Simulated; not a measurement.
How long does CCSD(T) take for SnF2?

SnF2 has 3 atoms, and is taken here with a charge of −1 and with spin multiplicity 4, which need not be its ground state. A run at the CCSD(T)/def2-TZVPPD level (136 basis functions) took 13 s, on 4 threads of an Arm Neoverse V2, building on an earlier run. Every run below took under a minute.

Neighbour distances: Sn–F 2.05 Å. Single points, run with an electronic-structure code. Settings: unrestricted; no search from other starts. Hardware for each run: 4 threads of an Arm Neoverse V2.

Method        Basis                        Energy (hartree)  Correlation energy (hartree)  Wall time  Notes
LDA           def2-TZVPD (136 functions)   −412.44072        –                             0.70 s     core potential; started from an earlier run
PBE-D4        def2-TZVPD (136 functions)   −413.86649        –                             1.3 s      core potential; started from an earlier run
r²SCAN-D4     def2-TZVPD (136 functions)   −414.05212        –                             3.2 s      core potential; started from an earlier run
HF            STO-3G (37 functions)        −6158.98694       –                             0.45 s
CAM-B3LYP-D4  def2-TZVPD (136 functions)   −413.98305        –                             2.2 s      core potential; started from an earlier run
PBE0-D4       def2-TZVPD (136 functions)   −413.86127        –                             1.9 s      core potential; started from an earlier run
ωB97M-V       def2-TZVPD (136 functions)   −413.94576        –                             7.0 s      core potential; started from an earlier run
MP2           def2-TZVPD (136 functions)   −413.08449        −0.79088                      1.3 s      6 frozen orbitals; core potential; started from an earlier run
RPA@PBE       def2-TZVPD (136 functions)   −413.40637        −1.18380                      2.7 s      6 frozen orbitals; core potential; started from an earlier run
CCSD(T)       def2-TZVPPD (136 functions)  −413.10359        −0.80998                      13 s       6 frozen orbitals; core potential; started from an earlier run

No ratio to PBE-D4/def2-TZVPD is drawn for the higher levels, because of different settings or a start from an earlier run. The highest filled level lies above zero in at least one run, where the extra charge is then held only by the finite basis.

The CCSD(T)/def2-TZVPPD run was launched with:
    dft run in.yaml --threads 4 --pin off --events-out ev --progress --plain --max-ram 3916MiB

Times are wall-clock times, each measured once on a shared host, where other jobs can slow it. The program was a development build of December 2026, and later builds may differ in speed. Results belong to these settings; their convergence is not shown here.
